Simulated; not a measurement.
The cost of calculations on W14Mo

The system is a supercell of composition W14Mo. A run at the r²SCAN level (15 atoms, 3×3×3 k mesh) needed 7.8 s, on 8 threads of an Intel Xeon 6975P-C (Granite Rapids). Every run below took under ten seconds.

Cell: 15 atoms, edges of 6.368 Å, angles of 90°, 17.22 Å³ per atom. Single points with forces, computed with an electronic-structure code. Settings: a 3×3×3 k mesh; no spin polarisation. Hardware for each run: 8 threads of an Intel Xeon 6975P-C (Granite Rapids).

Method  Basis                         Gap (eV)  Largest force (eV/Å)  Wall time
LDA     PAW (an earlier set), 420 eV  0.02      0.225                 3.2 s
PBEsol  PAW (an earlier set), 420 eV  none      0.129                 3.5 s
r²SCAN  PAW (an earlier set), 500 eV  0.04      0.172                 7.8 s

No ratio to LDA is drawn for r²SCAN, since the runs differ in settings.

The r²SCAN run was launched with:
    dft run input.yaml --threads 8 --pin off --max-ram 18841MiB --backend cpu --events-out ev --progress --plain --runs-dir out

Each time is the wall time of a single run on a host shared with other jobs, which makes it rough. The program was a development build of December 2026, and later builds may differ in speed. Gaps lie between the cell's highest filled and lowest empty level on the k mesh. The results hold for the settings shown, and need not be converged.
